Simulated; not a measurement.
The cost of calculations on CH4N2Si

CH4N2Si has 8 atoms, and is taken here as neutral and with spin multiplicity 1. A run at the CCSD(T)/def2-TZVPP level (191 basis functions) took 46 s, on 2 threads of an Arm Neoverse V2.

Neighbour distances include: Si–N 1.76 to 1.77 Å, Si–C 2.10 Å, C–N 1.29 to 1.39 Å, Si–H 1.48 Å. Single points, run with an electronic-structure code. Hardware for each run: 2 threads of an Arm Neoverse V2.

Method      Basis                       Energy (hartree)  Correlation energy (hartree)  HOMO–LUMO gap (eV)  Dipole (D)  Wall time  Notes
LDA         def2-TZVPP (191 functions)  −437.15458        –                             4.73                –           1.1 s
revPBE-D4   def2-TZVPP (191 functions)  −439.48401        –                             4.81                –           1.6 s
B97M-V      def2-TZVPP (191 functions)  −439.47758        –                             5.33                –           7.5 s
r²SCAN-D4   def2-TZVPP (191 functions)  −439.46000        –                             5.27                3.00        4.0 s      also forces
HSE06-D4    def2-TZVPP (191 functions)  −439.26261        –                             6.18                –           2.6 s
PBE0-D4     def2-TZVPP (191 functions)  −439.27709        –                             6.96                –           2.6 s
r²SCANh-D4  def2-TZVPP (191 functions)  −439.44948        –                             6.13                –           4.0 s
B2PLYP      def2-TZVPP (191 functions)  −439.33009        –                             –                   –           3.9 s      8 frozen orbitals
MP2         def2-QZVPP (361 functions)  −438.83284        −0.72468                      –                   –           17 s       8 frozen orbitals
RPA@PBE     def2-TZVPP (191 functions)  −439.14121        −1.10067                      –                   –           4.2 s      8 frozen orbitals
CCSD(T)     def2-TZVPP (191 functions)  −438.82389        −0.73228                      –                   –           46 s       8 frozen orbitals

On like hardware and at like settings, B2PLYP/def2-TZVPP took about 3.6 times as long as LDA/def2-TZVPP, RPA@PBE/def2-TZVPP about 3.9 times and CCSD(T)/def2-TZVPP about 43 times. No ratio to LDA/def2-TZVPP is drawn for r²SCAN-D4/def2-TZVPP or MP2/def2-QZVPP, since the runs differ in settings.

The CCSD(T)/def2-TZVPP run was launched with:
    dft run in.yaml --threads 2 --pin off --events-out ev --progress --plain --max-ram 4352MiB

Times are wall-clock times, each measured once on a host shared with other jobs, which makes it rough. The times of the program are those of a development build of December 2026. Unless noted, its times include a search for a lower state from other starts. The results hold for the settings shown, and need not be converged.
